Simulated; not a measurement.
NiF2 at 14 levels of theory: results, times and hardware

NiF2 has 3 atoms, and is taken here as neutral and with spin multiplicity 5, which need not be its ground state. A run at the CCSD(T)/def2-TZVPP level (126 basis functions) needed 21 s, on 4 threads of an Arm Neoverse V1, building on an earlier run. Every run below took under five minutes.

Neighbour distances: Ni–F 1.76 Å. Single points, computed with an electronic-structure code. Settings: unrestricted; started from an earlier run. Hardware for each run: 4 threads of an Arm Neoverse V1.

Method     Basis                       Energy (hartree)  Correlation energy (hartree)  Wall time  Notes
PBE-D4     def2-TZVP (107 functions)   −1707.57791       –                             11 s       no search from other starts
revPBE-D4  def2-TZVP (107 functions)   −1707.84105       –                             7.0 s      no search from other starts
B97M-V     def2-TZVP (107 functions)   −1707.60386       –                             13 s       no search from other starts
r²SCAN-D4  def2-TZVP (107 functions)   −1707.91338       –                             7.0 s      no search from other starts
B3LYP-D4   def2-TZVP (107 functions)   −1708.03044       –                             4.0 s      no search from other starts
PBE0-D4    def2-TZVP (107 functions)   −1707.55327       –                             9.5 s
PBE-QIDH   def2-TZVP (107 functions)   −1707.31960       –                             15 s       7 frozen orbitals; no search from other starts
MP2        def2-TZVP (107 functions)   −1706.71608       −0.98686                      2.4 s      7 frozen orbitals; no search from other starts
RPA@PBE    def2-TZVP (107 functions)   −1707.14413       −1.63063                      8.5 s      7 frozen orbitals; no search from other starts
CCSD(T)    def2-TZVPP (126 functions)  −1706.89788       −1.15644                      21 s       7 frozen orbitals; no search from other starts

No ratio to PBE-D4/def2-TZVP is drawn for the higher levels, because of different settings or a start from an earlier run. The T1 diagnostic reaches 0.060, so coupled cluster is less dependable here than usual.

Neighbour distances at the start: Ni–F 1.72 to 1.73 Å. Geometry optimisations, run with an electronic-structure code. Settings: x2c-TZVPPall (126 functions); unrestricted.

Method  Energy (hartree)  Dipole (D)  Wall time  Hardware
LDA     −1716.45265       0.31        22 s       4 threads, Arm Neoverse V1
r²SCAN  −1720.38390       1.29        3.7 min    4 threads, Arm Neoverse V2
HF      −1718.17183       2.88        56 s       4 threads, Arm Neoverse V2
PBE0    −1720.03013       1.52        3.3 min    4 threads, Arm Neoverse V1

No ratio to LDA is drawn for r²SCAN or PBE0, because of different hardware or possibly different numbers of steps.

The CCSD(T)/def2-TZVPP run was launched with:
    dft run in.yaml --threads 4 --pin off --events-out ev --progress --plain --max-ram 3916MiB

Times are wall-clock times, each measured once on a shared host, where other jobs can slow it. The times of the program are those of a development build of December 2026. Unless noted, its times include a search for a lower state from other starts. The results hold for the settings shown, and need not be converged.
